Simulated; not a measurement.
The cost of calculations on La7Al8O24

The system is a supercell of composition La7Al8O24 with a charge of −3 per cell. A run at the HSE06 level (39 atoms, 1×1×1 shifted k mesh) finished in 50 s, on 8 threads of an Arm Neoverse V1. Every run below took under a minute.

Cell: 39 atoms, edges of 5.395, 10.789 and 10.789 Å, angles of 60.2°, 11.44 Å³ per atom. Single points with forces, run with an electronic-structure code. Settings: no spin polarisation. Each one ran with 8 threads of an Arm Neoverse V1.

Method  Basis                         k mesh         Gap (eV)  Largest force (eV/Å)  Wall time
LDA     PAW (an earlier set), 420 eV  1×1×1 shifted  4.18      0.191                 4.2 s
PBE     PAW (an earlier set), 420 eV  2×2×2 shifted  4.20      0.104                 12 s
r²SCAN  PAW (an earlier set), 500 eV  1×1×1 shifted  4.82      0.077                 6.3 s
HSE06   PAW (an earlier set), 420 eV  1×1×1 shifted  6.11      0.109                 50 s

At the same numerical settings on the same kind of machine, HSE06 took about 12 times as long as LDA. No ratio to LDA is drawn for r²SCAN, since the runs differ in settings. The gap is 1.93 eV wider with HSE06 than with LDA.

The HSE06 run was launched with:
    dft run input.yaml --threads 8 --pin off --max-ram 18841MiB --backend cpu --events-out ev --progress --plain --runs-dir out

Each time is the wall time of a single run on a shared host, where other jobs can slow it. The times of the program are those of a development build of December 2026. Gaps lie between the cell's highest filled and lowest empty level on the k mesh. The 1×1×1 and 2×2×2 meshes are coarse, and a denser one would cost more. Results belong to these settings; their convergence is not shown here.
